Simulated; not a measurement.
# C5H8O2 at 2 levels of theory: results, times and hardware

C5H8O2 (SMILES C=CC=C(O)OC) has 15 atoms, and is taken here as neutral and with spin multiplicity 3, which need not be its ground state. A run at the PBE0/def2-SVPD level (210 basis functions) took 20 s, on 2 threads of an Intel Xeon Platinum 8488C (Sapphire Rapids).

Neighbour distances: C–O 1.35 to 1.41 Å, C–C 1.35 to 1.45 Å, O–H 0.97 Å, C–H 1.09 to 1.10 Å. Single point, run with an electronic-structure code. Settings: def2-SVPD (210 functions); unrestricted. PBE0 took 20 s on 2 threads of an Intel Xeon Platinum 8488C (Sapphire Rapids). Result: energy −345.00504 hartree.

Another geometry was used too. Neighbour distances: C–O 1.35 to 1.41 Å, C–C 1.33 to 1.44 Å, O–H 0.97 Å, C–H 1.08 to 1.09 Å. Single point, run with an electronic-structure code. Settings: def2-SVP (138 functions); unrestricted; no search from other starts. r²SCAN-D4 took 4.2 s on 2 threads of an Intel Xeon Platinum 8488C (Sapphire Rapids). Result: energy −345.17958 hartree.

The PBE0/def2-SVPD run was launched with `dft run input.yaml --threads 2 --pin off --max-ram 5220MiB --events-out events.jsonl --progress --plain --runs-dir runs`.

Each time is the wall time of a single run on a host shared with other jobs, which makes it rough. The program was a development build of December 2026, and later builds may differ in speed. Unless noted, its times include a search for a lower state from other starts. The results hold for the settings shown, and need not be converged.
